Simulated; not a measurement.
# How long does PBE0 take for C4F9O3S?

C4F9O3S (SMILES O=S(=O)([O-])C(F)(F)C(F)(F)C(F)(F)C(F)(F)F) has 17 atoms, and is taken here with a charge of −1 and with spin multiplicity 3, which need not be its ground state. A run at the PBE0-D4/def2-SVP level (242 basis functions) took 29 s, on 4 threads of an Arm Neoverse V2.

Neighbour distances: S–O 1.48 Å, C–S 1.88 Å, C–F 1.33 to 1.37 Å, C–C 1.54 to 1.55 Å. Single points, run with an electronic-structure code. Settings: def2-SVP (242 functions); unrestricted; no search from other starts. Each run used 4 threads of an Arm Neoverse V2.

| Method | Energy (hartree) | Wall time | Notes |
| --- | --- | --- | --- |
| PBE-D4 | −1672.19063 | 17 s | started from an earlier run |
| PBE0-D4 | −1672.17101 | 29 s |  |

No cost ratio is given, since the runs differ in settings. The highest filled level lies above zero in at least one run, where the extra charge is then held only by the finite basis.

The PBE0-D4 run was launched with `dft run in.yaml --threads 4 --pin off --events-out ev --progress --plain --max-ram 6963MiB`.

Times are wall-clock times, each measured once on a shared host, where other jobs can slow it. The program was a development build of December 2026, and later builds may differ in speed. Results belong to these settings; their convergence is not shown here.
